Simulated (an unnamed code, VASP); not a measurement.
The cost of calculations on NH4F

The system is a crystal of composition NH4F. A relaxation of cell and atoms at the r²SCAN+rVV10 level (6 atoms, 8×8×6 k mesh) finished in 27 min in VASP, with 1 MPI rank on an AMD EPYC (Zen 5).

Starting cell: 6 atoms, space group P4/mmm, edges of 2.832, 2.832 and 3.908 Å, angles of 90°, 5.22 Å³ per atom. Relaxation of cell and atoms, run with VASP 6.6.1. Settings: plane waves to 660 eV with PAW (F, H, N); an 8×8×6 k mesh; no spin polarisation. r²SCAN+rVV10 took 27 min with 1 MPI rank on an AMD EPYC (Zen 5). Result: relaxed volume 5.40 Å³/atom, no gap.

The time of r²SCAN+rVV10 includes a first relaxation with PBE, which took 6.5 min.

Starting cell: 6 atoms, space group P4/mmm, edges of 2.911, 2.911 and 7.084 Å, angles of 90°, 10.01 Å³ per atom. Relaxation of cell and atoms, run with the unnamed code. Settings: plane waves to 420 eV with PAW; an 8×8×4 k mesh; no spin polarisation; PBEsol. Result: relaxed volume 5.22 Å³/atom, no gap.

Each step of the r²SCAN+rVV10 run was launched with:
    mpirun -np 1 vasp_std > vasp.out

Each time is the wall time of a single run on a host shared with other jobs, which makes it rough. The results hold for the settings shown, and need not be converged.
